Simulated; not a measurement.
# How long does MP2 take for Ti3O8?

Ti3O8 has 11 atoms, and is taken here as neutral and with spin multiplicity 5, which need not be its ground state. A run at the MP2/def2-SVP level (205 basis functions) needed 35 s, on 4 threads of an AMD EPYC 7B13 (Zen 3), building on an earlier run.

Neighbour distances: Ti–Ti 3.26 to 3.68 Å, Ti–O 1.62 to 2.16 Å, O–O 1.40 to 1.43 Å. Single points, computed with an electronic-structure code. Settings: unrestricted; no search from other starts; started from an earlier run. Each run used 4 threads of an AMD EPYC 7B13 (Zen 3).

| Method | Basis | Energy (hartree) | Correlation energy (hartree) | Wall time | Notes |
| --- | --- | --- | --- | --- | --- |
| PBE-D4 | def2-TZVP (383 functions) | −3149.41546 | – | 19 s |  |
| r²SCAN-D4 | def2-TZVP (383 functions) | −3150.26137 | – | 1.8 min |  |
| LC-ωPBE | def2-TZVP (383 functions) | −3149.60470 | – | 78 s |  |
| PBE0-D4 | def2-TZVP (383 functions) | −3149.32266 | – | 65 s |  |
| r²SCAN0-D4 | def2-TZVP (383 functions) | −3149.98831 | – | 1.9 min |  |
| MP2 | def2-SVP (205 functions) | −3145.65493 | −2.29768 | 35 s | 23 frozen orbitals |

No ratio to PBE-D4/def2-TZVP is drawn for the higher levels, because of different settings or a start from an earlier run.

The MP2/def2-SVP run was launched with `dft run in.yaml --threads 4 --pin off --events-out ev --progress --plain --max-ram 6963MiB`.

Times are wall-clock times, each measured once on a host shared with other jobs, which makes it rough. The program was a development build of December 2026, and later builds may differ in speed. The results hold for the settings shown, and need not be converged.
